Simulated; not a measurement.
CH6GaNO: results and run times by method

CH6GaNO (SMILES C[O][GaH][NH2]) has 10 atoms, and is taken here as neutral and with spin multiplicity 1. A run at the CCSD(T)/def2-TZVPP level (225 basis functions) finished in 85 s, on 4 threads of an AMD EPYC 7B13 (Zen 3). Every run below took under five minutes.

Neighbour distances include: Ga–O 1.79 Å, Ga–N 1.81 Å, C–O 1.40 Å, Ga–H 1.55 Å. Single points, computed with an electronic-structure code. Each one ran with 4 threads of an AMD EPYC 7B13 (Zen 3).

Method      Basis                       Energy (hartree)  Correlation energy (hartree)  HOMO–LUMO gap (eV)  Dipole (D)  Wall time  Notes
LDA         def2-TZVPP (225 functions)  −2092.23936       –                             4.83                –           1.0 s
BLYP-D4     def2-TZVPP (225 functions)  −2096.67858       –                             4.84                –           1.6 s
B97M-V      def2-TZVPP (225 functions)  −2096.24826       –                             5.35                –           6.0 s
r²SCAN-D4   def2-TZVPP (225 functions)  −2096.54829       –                             5.51                2.01        3.4 s      also forces
HSE06-D4    def2-TZVPP (225 functions)  −2096.19575       –                             6.35                –           2.4 s
PBE0-D4     def2-TZVPP (225 functions)  −2096.20552       –                             7.13                –           2.1 s
r²SCAN0-D4  def2-TZVPP (225 functions)  −2096.49865       –                             7.54                –           3.1 s
B2PLYP      def2-TZVPP (225 functions)  −2096.15663       –                             –                   –           3.7 s      12 frozen orbitals
MP2         def2-QZVPP (440 functions)  −2095.23369       −1.15637                      –                   –           15 s       12 frozen orbitals
RPA@PBE     def2-TZVPP (225 functions)  −2095.32918       −1.36748                      –                   –           4.2 s      12 frozen orbitals
CCSD(T)     def2-TZVPP (225 functions)  −2094.94398       −0.91612                      –                   –           85 s       12 frozen orbitals

With matching settings and hardware, B2PLYP/def2-TZVPP took about 3.7 times as long as LDA/def2-TZVPP, RPA@PBE/def2-TZVPP about 4.2 times and CCSD(T)/def2-TZVPP about 85 times. No ratio to LDA/def2-TZVPP is drawn for r²SCAN-D4/def2-TZVPP or MP2/def2-QZVPP, since the runs differ in settings.

The CCSD(T)/def2-TZVPP run was launched with:
    dft run in.yaml --threads 4 --pin off --events-out ev --progress --plain --max-ram 10444MiB

Each time is the wall time of a single run on a host shared with other jobs, which makes it rough. The program was a development build of December 2026, and later builds may differ in speed. Unless noted, its times include a search for a lower state from other starts. Results belong to these settings; their convergence is not shown here.
